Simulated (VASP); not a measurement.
# How long does r²SCAN take for SrInSiH?

The system is a periodic cell of composition SrInSiH. A run at the r²SCAN level (4 atoms, 5×5×4 shifted k mesh) finished in 4.3 min in VASP, with 1 MPI rank on an Intel Xeon (Emerald Rapids). Every run below took under five minutes.

Cell: 4 atoms, space group P1, edges of 4.248, 4.414 and 5.181 Å, angles of 91.2°, 90.4° and 59.5°, 20.92 Å³ per atom. Single points with forces and stress, run with VASP 6.6.1. Settings: a 5×5×4 shifted k mesh; no spin polarisation.

| Method | Basis | Gap (eV) | Pressure (GPa) | Largest force (eV/Å) | Wall time | Hardware |
| --- | --- | --- | --- | --- | --- | --- |
| PBE | PAW (H, In_d, Si, Sr_sv), 520 eV | 0.79 | 3.8 | 1.035 | 64 s | 1 MPI rank, AMD EPYC 9R14 (Zen 4) |
| r²SCAN | PAW (H, In_d, Si, Sr_sv), 550 eV | 1.05 | 3.0 | 1.014 | 4.3 min | 1 MPI rank, Intel Xeon (Emerald Rapids) |

No ratio is drawn from the two times, since the runs differ in hardware and settings. The forces show that the atoms are well away from equilibrium. The time of r²SCAN includes a first step with PBE, which took 57 s.

Each step of the r²SCAN run was launched with `mpirun -np 1 vasp_std > vasp.out`.

Times are wall-clock times, each measured once on a host shared with other jobs, which makes it rough. Gaps are read on the k mesh, which can miss the band edges. The results hold for the settings shown, and need not be converged.
